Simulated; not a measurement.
# C3H7ClOSn: results and run times by method

C3H7ClOSn (SMILES CC(C)[O][Sn][Cl]) has 13 atoms, and is taken here as neutral and with spin multiplicity 3, which need not be its ground state. A run at the B2GP-PLYP/ANO-RCC-VTZP level (320 basis functions) took 5.5 min, on 4 threads of an Arm Neoverse V2. Every run below took under ten minutes.

Neighbour distances include: Sn–Cl 2.39 Å, Sn–O 1.96 Å, C–O 1.42 Å, C–C 1.52 Å. Single points, computed with an electronic-structure code. Each one ran with 4 threads of an Arm Neoverse V2.
- B3LYP5 (def2-TZVP, 253 functions; restricted open-shell; scalar-relativistic; core potential; also forces): 28 s; energy −869.48647 hartree, dipole 1.55 D
- B2GP-PLYP (ANO-RCC-VTZP, 320 functions; 27 frozen orbitals; unrestricted): 5.5 min; energy −6830.88741 hartree

No ratio is drawn from the two times, since the runs differ in settings.

The B2GP-PLYP/ANO-RCC-VTZP run was launched with `dft run in.yaml --threads 4 --pin off --events-out ev --progress --plain --max-ram 11315MiB`.

Each time is the wall time of a single run on a host shared with other jobs, which makes it rough. The times of the program are those of a development build of December 2026. Unless noted, its times include a search for a lower state from other starts. The results hold for the settings shown, and need not be converged.
